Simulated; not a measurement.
# CHSbSe at 3 levels of theory: results, times and hardware

CHSbSe (SMILES [Se]=[C]=[SbH]) has 4 atoms, and is taken here as neutral and with spin multiplicity 1. A run at the CCSD(T)/def2-TZVPP level (143 basis functions) finished in 16 s, on 2 threads of an Arm Neoverse V2. Every run below took under a minute.

Neighbour distances: C–Sb 2.00 Å, C–Se 1.69 Å, Sb–H 1.71 Å. Single points, run with an electronic-structure code. Settings: core potential. Each one ran with 2 threads of an Arm Neoverse V2.
- PBE0 (def2-TZVPD, 159 functions; also forces): 3.6 s; energy −2680.12757 hartree, HOMO–LUMO gap 2.91 eV, dipole 0.14 D
- CCSD(T) (def2-TZVPP, 143 functions; 14 frozen orbitals): 16 s; energy −2678.28249 hartree, correlation energy −0.80638 hartree

No ratio is drawn from the two times, since the runs differ in settings.

Another geometry was used too. Neighbour distances: C–Sb 1.98 Å, C–Se 1.69 Å, Sb–H 1.71 Å. Single point, computed with an electronic-structure code. Settings: def2-SVP (77 functions); no search from other starts; core potential. r²SCAN-D4 took 0.94 s on 2 threads of an Arm Neoverse V2. Result: energy −2680.17917 hartree.

The CCSD(T)/def2-TZVPP run was launched with `dft run input.yaml --threads 2 --pin off --max-ram 4350MiB --events-out events.jsonl --progress --plain --runs-dir runs`.

Each time is the wall time of a single run on a shared host, where other jobs can slow it. The program was a development build of December 2026, and later builds may differ in speed. Unless noted, its times include a search for a lower state from other starts. Results belong to these settings; their convergence is not shown here.
